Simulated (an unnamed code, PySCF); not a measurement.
The cost of calculations on C3H4ClN

C3H4ClN (SMILES ClC1=NCC1) has 9 atoms, and is taken here as neutral and with spin multiplicity 1. A run at the CCSD(T)/def2-TZVPP level (222 basis functions) finished in 1.9 min in the unnamed code, on 2 threads of an Arm Neoverse V2.

Neighbour distances: C–Cl 1.71 Å, C–N 1.27 to 1.49 Å, C–C 1.49 to 1.55 Å, C–H 1.09 Å. Single points, computed with the unnamed code. Each one ran with 2 threads of an Arm Neoverse V2.

Method      Basis                       Energy (hartree)  Correlation energy (hartree)  HOMO–LUMO gap (eV)  Dipole (D)  Wall time  Notes
BLYP-D4     def2-TZVPP (222 functions)  −631.65057        –                             5.11                –           2.5 s
revPBE-D4   def2-TZVPP (222 functions)  −631.60233        –                             5.11                –           2.5 s
B97M-V      def2-TZVPP (222 functions)  −631.58257        –                             5.88                –           12 s
r²SCAN-D4   def2-TZVPP (222 functions)  −631.57633        –                             5.59                2.89        6.0 s      also forces
HSE06-D4    def2-TZVPP (222 functions)  −631.34131        –                             6.92                –           3.6 s
PBE0-D4     def2-TZVPP (222 functions)  −631.35880        –                             7.72                –           3.3 s
r²SCANh-D4  def2-TZVPP (222 functions)  −631.56588        –                             6.57                –           6.0 s
PBE-QIDH    def2-TZVPP (222 functions)  −631.23996        –                             –                   –           6.5 s      9 frozen orbitals
MP2         def2-QZVPP (418 functions)  −630.86097        −0.93872                      –                   –           23 s       9 frozen orbitals
RPA@PBE     def2-TZVPP (222 functions)  −631.25196        −1.40263                      –                   –           6.0 s      9 frozen orbitals
CCSD(T)     def2-TZVPP (222 functions)  −630.85446        −0.95244                      –                   –           1.9 min    9 frozen orbitals

With matching settings and hardware, PBE-QIDH/def2-TZVPP took about 2.6 times as long as BLYP-D4/def2-TZVPP, RPA@PBE/def2-TZVPP about 2.4 times and CCSD(T)/def2-TZVPP about 45 times. No ratio to BLYP-D4/def2-TZVPP is drawn for r²SCAN-D4/def2-TZVPP or MP2/def2-QZVPP, since the runs differ in settings.

Neighbour distances: C–Cl 1.71 Å, C–N 1.27 to 1.49 Å, C–C 1.49 to 1.55 Å, C–H 1.09 Å. Single points, computed with PySCF 2.14.0. Each one ran with 1 thread of an Intel Xeon at 2.5 GHz (Skylake/Cascade Lake).

Method   Basis                    Energy (hartree)  Correlation energy (hartree)  HOMO–LUMO gap (eV)  Dipole (D)  Notes
HF       def2-SVP (94 functions)  −629.54723        –                             15.08               3.14        also forces
PBE0     def2-SVP (94 functions)  −631.00383        –                             7.78                2.85        also forces
MP2      def2-SVP (94 functions)  −630.24618        −0.69894                      –                   –           9 frozen orbitals; also forces
CCSD(T)  6-31G** (94 functions)   −630.57130        −0.75907                      –                   –           9 frozen orbitals

The CCSD(T)/def2-TZVPP run was launched with:
    dft run in.yaml --threads 2 --pin off --events-out ev --progress --plain --max-ram 4352MiB

Times are wall-clock times, each measured once on a shared host, where other jobs can slow it. The times of the unnamed code are those of a development build of December 2026. Unless noted, its times include a search for a lower state from other starts. Results belong to these settings; their convergence is not shown here.
